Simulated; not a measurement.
# CH5GaGe at 11 levels of theory: results, times and hardware

CH5GaGe has 8 atoms, and is taken here as neutral and with spin multiplicity 1. A run at the CCSD(T)/def2-TZVPP level (197 basis functions) needed 87 s, on 2 threads of an AMD EPYC 7B13 (Zen 3). Every run below took under five minutes.

Neighbour distances: Ge–C 1.95 Å, Ga–C 2.04 Å, Ge–H 1.54 Å, C–H 1.10 Å. Single points, run with an electronic-structure code. Each one ran with 2 threads of an AMD EPYC 7B13 (Zen 3).

| Method | Basis | Energy (hartree) | Correlation energy (hartree) | HOMO–LUMO gap (eV) | Dipole (D) | Wall time | Notes |
| --- | --- | --- | --- | --- | --- | --- | --- |
| LDA | def2-TZVPP (197 functions) | −4036.36871 | – | 2.60 | – | 1.4 s |  |
| revPBE-D4 | def2-TZVPP (197 functions) | −4042.66753 | – | 2.72 | – | 2.2 s |  |
| B97M-V | def2-TZVPP (197 functions) | −4042.20624 | – | 2.91 | – | 10 s |  |
| r²SCAN-D4 | def2-TZVPP (197 functions) | −4042.91257 | – | 3.05 | 0.97 | 5.5 s | also forces |
| HSE06-D4 | def2-TZVPP (197 functions) | −4042.39531 | – | 3.61 | – | 4.0 s |  |
| PBE0-D4 | def2-TZVPP (197 functions) | −4042.39853 | – | 4.36 | – | 3.6 s |  |
| r²SCANh-D4 | def2-TZVPP (197 functions) | −4042.89286 | – | 3.67 | – | 6.0 s |  |
| PBE-QIDH | def2-TZVPP (197 functions) | −4041.71934 | – | – | – | 6.0 s | 19 frozen orbitals |
| MP2 | def2-QZVPP (385 functions) | −4040.64089 | −1.16829 | – | – | 24 s | 19 frozen orbitals |
| RPA@PBE | def2-TZVPP (197 functions) | −4040.37683 | −1.05108 | – | – | 5.5 s | 19 frozen orbitals |
| CCSD(T) | def2-TZVPP (197 functions) | −4040.08441 | −0.69575 | – | – | 87 s | 19 frozen orbitals |

At the same numerical settings on the same kind of machine, PBE-QIDH/def2-TZVPP took about 4.3 times as long as LDA/def2-TZVPP, RPA@PBE/def2-TZVPP about 3.9 times and CCSD(T)/def2-TZVPP about 62 times. No ratio to LDA/def2-TZVPP is drawn for r²SCAN-D4/def2-TZVPP or MP2/def2-QZVPP, since the runs differ in settings.

The CCSD(T)/def2-TZVPP run was launched with `dft run in.yaml --threads 2 --pin off --events-out ev --progress --plain --max-ram 4352MiB`.

Each time is the wall time of a single run on a host shared with other jobs, which makes it rough. The times of the program are those of a development build of December 2026. Unless noted, its times include a search for a lower state from other starts. The results hold for the settings shown, and need not be converged.
